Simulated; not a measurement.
# How long does r²SCAN take for C2Na2S?

C2Na2S has 5 atoms, and is taken here as neutral and with spin multiplicity 1. A run at the r²SCAN-D4/def2-SVP level (76 basis functions) took 1.6 s, on 2 threads of an Arm Neoverse V1. Every run below took under ten seconds.

Neighbour distances: Na–S 2.60 Å, C–S 1.97 to 1.98 Å, Na–C 2.30 Å, C–C 1.29 Å. Single points, computed with an electronic-structure code. Hardware for each run: 2 threads of an Arm Neoverse V1.
- r²SCAN-D4 (def2-SVP, 76 functions; no search from other starts): 1.6 s; energy −798.48054 hartree
- HF (STO-3G, 37 functions): 0.14 s; energy −787.54092 hartree

No ratio is drawn from the two times, since the runs differ in settings.

The r²SCAN-D4/def2-SVP run was launched with `dft run input.yaml --threads 2 --pin off --max-ram 4350MiB --events-out events.jsonl --progress --plain --runs-dir runs`.

Each time is the wall time of a single run on a shared host, where other jobs can slow it. The times of the program are those of a development build of December 2026. Unless noted, its times include a search for a lower state from other starts. Results belong to these settings; their convergence is not shown here.
